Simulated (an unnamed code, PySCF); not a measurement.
C3H10OS2Si: results and run times by method

C3H10OS2Si (SMILES CS[SiH2]OCCS) has 17 atoms, and is taken here as neutral and with spin multiplicity 1. A run at the CCSD(T)/def2-SVP level (160 basis functions) finished in 39 s in the unnamed code, on 4 threads of an Arm Neoverse V2.

Neighbour distances include: Si–S 2.15 Å, C–S 1.83 to 1.84 Å, Si–O 1.69 Å, C–O 1.43 Å. Single points, computed with the unnamed code. Each run used 4 threads of an Arm Neoverse V2.

Method   Basis                       Energy (hartree)  Correlation energy (hartree)  Wall time  Notes
MP2      def2-TZVPP (390 functions)  −1279.69350       −1.23736                      12 s       19 frozen orbitals
CCSD(T)  def2-SVP (160 functions)    −1278.94097       −1.09268                      39 s       19 frozen orbitals

No ratio is drawn from the two times, since the runs differ in settings.

Another geometry was used too. Neighbour distances include: Si–S 2.14 Å, C–S 1.82 Å, Si–O 1.61 Å, C–O 1.40 Å. NMR calculation with field gradients, run with PySCF 2.14.0 (with in-house routines). Settings: pcSseg-1 (190 functions); density fitting; PBE0. Result: mean C shielding 149.5 ppm, mean H shielding 28.49 ppm, HOMO–LUMO gap 6.60 eV.

Another geometry was used too. Neighbour distances include: Si–S 2.15 Å, C–S 1.82 to 1.83 Å, Si–O 1.62 Å, C–O 1.40 Å. Single point, computed with the unnamed code. Settings: def2-SVP (160 functions); no search from other starts. r²SCAN-D4 took 2.3 s on 4 threads of an Arm Neoverse V2. Result: energy −1280.81078 hartree.

The CCSD(T)/def2-SVP run was launched with:
    dft run input.yaml --threads 4 --pin off --max-ram 7830MiB --events-out events.jsonl --progress --plain --runs-dir runs

Each time is the wall time of a single run on a host shared with other jobs, which makes it rough. The unnamed code was a development build of December 2026, and later builds may differ in speed. Unless noted, its times include a search for a lower state from other starts. Results belong to these settings; their convergence is not shown here.
